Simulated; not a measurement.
# Timings for GeSiHBr: r²SCAN, CCSD(T) and more

GeSiHBr (SMILES [Ge]=[SiH]Br) has 4 atoms, and is taken here as neutral and with spin multiplicity 3, which need not be its ground state. A run at the CCSD(T)/def2-TZVPP level (152 basis functions) needed 2.0 min, on 1 thread of an Arm Neoverse V1.

Neighbour distances: Si–Br 2.32 Å, Ge–Si 2.26 Å, Si–H 1.48 Å. Single points, computed with an electronic-structure code. Settings: unrestricted. Hardware for each run: 1 thread of an Arm Neoverse V1.
- r²SCAN-D4 (def2-SVP, 87 functions; no search from other starts): 5.1 s; energy −4940.52238 hartree
- HF (STO-3G, 46 functions): 1.9 s; energy −4882.53053 hartree

No cost ratio is given, since the runs differ in settings.

Another geometry was used too. Neighbour distances: Si–Br 2.25 Å, Ge–Si 2.35 Å, Si–H 1.50 Å. Single point, computed with an electronic-structure code. Settings: def2-TZVPP (152 functions); unrestricted. CCSD(T) (23 frozen orbitals) took 2.0 min on 1 thread of an Arm Neoverse V1. Result: energy −4937.93134 hartree, correlation energy −0.62896 hartree.

The CCSD(T)/def2-TZVPP run was launched with `dft run input.yaml --threads 1 --pin off --max-ram 2610MiB --events-out events.jsonl --progress --plain --runs-dir runs`.

Times are wall-clock times, each measured once on a shared host, where other jobs can slow it. The times of the program are those of a development build of December 2026. Unless noted, its times include a search for a lower state from other starts. The results hold for the settings shown, and need not be converged.
